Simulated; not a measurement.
# KCoF3 at 2 levels of theory: results, times and hardware

The system is a crystal of composition KCoF3. A run at the r²SCAN level (5 atoms, 8×6×6 k mesh) took 5.4 min, on 1 thread of an Arm Neoverse V2. Every run below took under ten minutes.

Starting cell: 5 atoms, space group Amm2, edges of 3.265, 4.765 and 4.765 Å, angles of 92.3°, 90° and 90°, 14.81 Å³ per atom. Relaxation of cell and atoms, run with an electronic-structure code. Further output: populations. Settings: plane waves to 420 eV with PAW; a 6×4×4 k mesh; spin-polarised. PBE took 2.3 min on 1 thread of an Arm Neoverse V2. Result: relaxed volume 17.36 Å³/atom, gap 0.69 eV, net moment 3.00 μB.

Another cell: 5 atoms, space group Amm2, edges of 3.188, 5.261 and 5.261 Å, angles of 93.4°, 90° and 90°, 17.62 Å³ per atom. Single point with forces, stress and populations, run with an electronic-structure code. Settings: plane waves to 500 eV with PAW; an 8×6×6 k mesh; spin-polarised. r²SCAN took 5.4 min on 1 thread of an Arm Neoverse V2. Result: gap 1.89 eV, pressure −2.2 GPa, net moment 3.00 μB.

The r²SCAN run was launched with `dft run input.yaml --threads 1 --pin off --max-ram 2560MiB --backend cpu --events-out ev --progress --plain --runs-dir out`.

Each time is the wall time of a single run on a shared host, where other jobs can slow it. The times of the program are those of a development build of December 2026. With spin, its times can include a search for a lower state. Gaps are read on the k mesh, which can miss the band edges. Some runs may not have reached the lowest state. Results belong to these settings; their convergence is not shown here.
